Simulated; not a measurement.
# Timings for Li2TaO3: PBE and r²SCAN

The system is a crystal of composition Li2TaO3. A run at the r²SCAN level (12 atoms, 8×8×8 k mesh) took 1.8 min, on 1 thread of an Intel Xeon at 2.7 GHz. Every run below took under five minutes.

Cell: 12 atoms, space group C2/m, edges of 5.157, 5.157 and 5.310 Å, angles of 99.2°, 99.2° and 118.4°, 9.83 Å³ per atom. Single points with forces and stress, computed with an electronic-structure code. Settings: no spin polarisation. Each run used 1 thread of an Intel Xeon at 2.7 GHz.
- PBE (plane waves to 420 eV with PAW; 4×4×4 mesh): 8.7 s; gap 0.39 eV, pressure 0.0 GPa, largest force 0.006 eV/Å
- r²SCAN (plane waves to 500 eV with PAW; 8×8×8 mesh): 1.8 min; gap 0.71 eV, pressure −4.6 GPa, largest force 0.274 eV/Å

No cost ratio is given, since the runs differ in settings.

The r²SCAN run was launched with `dft run input.yaml --threads 1 --pin off --max-ram 2560MiB --backend cpu --events-out ev --progress --plain --runs-dir out`.

Times are wall-clock times, each measured once on a host shared with other jobs, which makes it rough. The program was a development build of December 2026, and later builds may differ in speed. Gaps are read on the k mesh, which can miss the band edges. The results hold for the settings shown, and need not be converged.
